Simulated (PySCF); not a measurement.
How long does B2PLYP take for CH2BrFO2Si?

CH2BrFO2Si (SMILES O=CO[SiH](F)Br) has 8 atoms, and is taken here as neutral and with spin multiplicity 3, which need not be its ground state. A run at the B2PLYP/def2-SVP level (116 basis functions) finished in 2.3 min in PySCF, on 1 thread of an Arm Neoverse V1. Every run below took under five minutes.

Neighbour distances include: Si–Br 2.18 Å, Si–F 1.58 Å, Si–O 1.67 Å, C–O 1.19 to 1.34 Å. Single points, run with PySCF 2.14.0. Settings: unrestricted. Hardware for each run: 1 thread of an Arm Neoverse V1.

Method  Basis                     Energy (hartree)  Dipole (D)  Wall time  Notes
revPBE  def2-SVP (116 functions)  −3152.20501       0.74        1.7 min
TPSS    def2-SVP (116 functions)  −3152.54761       0.93        3.9 min
r²SCAN  def2-SVP (116 functions)  −3152.42108       1.09        3.6 min
HF      3-21G (75 functions)      −3134.03960       2.19        2.2 s
B3LYP   def2-SVP (116 functions)  −3152.62523       1.09        2.0 min
BHLYP   def2-SVP (116 functions)  −3152.44756       1.36        2.2 min
PBE0    def2-SVP (116 functions)  −3151.86915       1.20        1.9 min
B2PLYP  def2-SVP (116 functions)  −3151.81277       –           2.3 min    18 frozen orbitals

At the same numerical settings on the same kind of machine, r²SCAN/def2-SVP took about 2.2 times as long as revPBE/def2-SVP, PBE0/def2-SVP about 1.2 times and B2PLYP/def2-SVP about 1.4 times.

The B2PLYP/def2-SVP run was launched with:
    OMP_NUM_THREADS=1 python job.py

Times are wall-clock times, each measured once on a host shared with other jobs, which makes it rough. Results belong to these settings; their convergence is not shown here.
